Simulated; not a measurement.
What PBE and r²SCAN cost for LaAs

The system is a periodic cell of composition LaAs. A run at the r²SCAN level (32 atoms, 3×3×3 k mesh) finished in 17 s, on 8 threads of an Intel Xeon Platinum 8259CL (Cascade Lake).

Cell: 32 atoms, space group Fm-3m, edges of 10.742 Å, angles of 109.5°, 29.82 Å³ per atom. Single point with forces and stress, run with an electronic-structure code. Settings: plane waves to 500 eV with PAW; a 3×3×3 k mesh; no spin polarisation. r²SCAN took 17 s on 8 threads of an Intel Xeon Platinum 8259CL (Cascade Lake). Result: gap 0.08 eV, pressure 0.0 GPa.

Another cell: 32 atoms, space group Fm-3m, edges of 10.732 Å, angles of 109.5°, 29.74 Å³ per atom. Single point with forces, stress and fields on a grid, computed with an electronic-structure code. Settings: plane waves to 420 eV with PAW; a 3×3×3 k mesh; no spin polarisation. PBE took 6.6 s on 8 threads of an Intel Xeon 6975P-C (Granite Rapids). Result: gap 0.17 eV, pressure −0.1 GPa.

The r²SCAN run was launched with:
    dft run input.yaml --threads 8 --pin off --max-ram 16384MiB --backend cpu --events-out ev --progress --plain --runs-dir out

Each time is the wall time of a single run on a shared host, where other jobs can slow it. The times of the program are those of a development build of December 2026. Gaps are read on the k mesh, which can miss the band edges. The results hold for the settings shown, and need not be converged.
